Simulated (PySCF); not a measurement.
# Timings for C3H6BF2N: PBE0 and B3LYP

C3H6BF2N (SMILES C=C(BN)C(F)F) has 13 atoms, and is taken here as neutral and with spin multiplicity 1. An NMR calculation at the B3LYP/pcSseg-1 level (149 basis functions) took 10 s in PySCF, on 1 thread of an Arm Neoverse V2. Every run below took under a minute.

Neighbour distances include: C–F 1.36 to 1.37 Å, C–C 1.33 to 1.51 Å, B–N 1.38 Å, B–C 1.57 Å. NMR calculation, run with PySCF 2.14.0 (with in-house routines). Settings: pcSseg-1 (149 functions); density fitting. B3LYP took 10 s on 1 thread of an Arm Neoverse V2. Result: mean C shielding 41.2 ppm, mean H shielding 26.28 ppm, HOMO–LUMO gap 6.53 eV.

Another geometry was used too. Neighbour distances include: C–F 1.36 Å, C–C 1.33 to 1.51 Å, B–N 1.38 Å, B–C 1.58 Å. NMR calculation with field gradients, run with PySCF 2.14.0 (with in-house routines). Settings: pcSseg-1 (149 functions); density fitting. PBE0 took 22 s on 1 thread of an Intel Xeon Platinum 8259CL (Cascade Lake). Result: mean C shielding 43.5 ppm, mean H shielding 26.15 ppm, HOMO–LUMO gap 6.99 eV.

Times are wall-clock times, each measured once on a shared host, where other jobs can slow it. Results belong to these settings; their convergence is not shown here.
